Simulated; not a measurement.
# What PBE and CCSD(T) cost for C2H6BO

C2H6BO has 10 atoms, and is taken here with a charge of +1 and with spin multiplicity 1. A run at the CCSD(T)/def2-TZVPP level (208 basis functions) needed 65 s, on 2 threads of an Arm Neoverse V2.

Neighbour distances include: C–O 1.47 Å, B–O 1.42 Å, C–C 1.31 Å, O–H 0.97 Å. Single points, computed with an electronic-structure code. Settings: def2-TZVPP (208 functions). Hardware for each run: 2 threads of an Arm Neoverse V2.
- PBE-D4: 1.8 s; energy −179.40905 hartree
- r²SCAN-D4: 3.7 s; energy −179.53623 hartree
- B3LYP-D4: 2.2 s; energy −179.66502 hartree
- PBE0-D4: 2.3 s; energy −179.42811 hartree, HOMO–LUMO gap 7.23 eV
- ωB97M-V: 7.5 s; energy −179.56292 hartree
- CCSD(T) (4 frozen orbitals): 65 s; energy −179.27301 hartree, correlation energy −0.71026 hartree

On like hardware and at like settings, r²SCAN-D4 took about 2.1 times as long as PBE-D4, ωB97M-V about 4.2 times and CCSD(T) about 36 times.

The CCSD(T) run was launched with `dft run in.yaml --threads 2 --pin off --events-out ev --progress --plain --max-ram 4352MiB`.

Times are wall-clock times, each measured once on a host shared with other jobs, which makes it rough. The times of the program are those of a development build of December 2026. Unless noted, its times include a search for a lower state from other starts. Results belong to these settings; their convergence is not shown here.
